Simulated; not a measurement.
# The cost of calculations on C3H5BrO

C3H5BrO has 10 atoms, and is taken here with a charge of +1 and with spin multiplicity 2. A run at the ωB97X/aug-cc-pVDZ level (173 basis functions) finished in 60 s, on 4 threads of an Arm Neoverse V1.

Neighbour distances include: C–Br 1.81 Å, C–O 1.29 Å, C–C 1.28 to 1.43 Å, O–H 0.93 Å. The geometry need not be a minimum. Single point, computed with an electronic-structure code. Settings: aug-cc-pVDZ (173 functions); restricted open-shell. ωB97X took 60 s on 4 threads of an Arm Neoverse V1. Result: energy −2766.32637 hartree.

Another geometry was used too. Neighbour distances: C–Br 2.36 Å, C–O 1.68 Å, C–C 1.67 to 1.86 Å, O–H 1.21 Å. No bond of normal length joins its 5 pieces, which come within 1.35 Å. The geometry need not be a minimum. Single point with forces, computed with an electronic-structure code. Settings: STO-3G (43 functions); unrestricted; scalar-relativistic. wPBEh took 1.6 s on 4 threads of an Arm Neoverse V1. Result: energy −2759.54359 hartree.

The ωB97X/aug-cc-pVDZ run was launched with `dft run in.yaml --threads 4 --pin off --events-out ev --progress --plain --max-ram 10444MiB`.

Times are wall-clock times, each measured once on a shared host, where other jobs can slow it. The program was a development build of December 2026, and later builds may differ in speed. Unless noted, its times include a search for a lower state from other starts. Results belong to these settings; their convergence is not shown here.
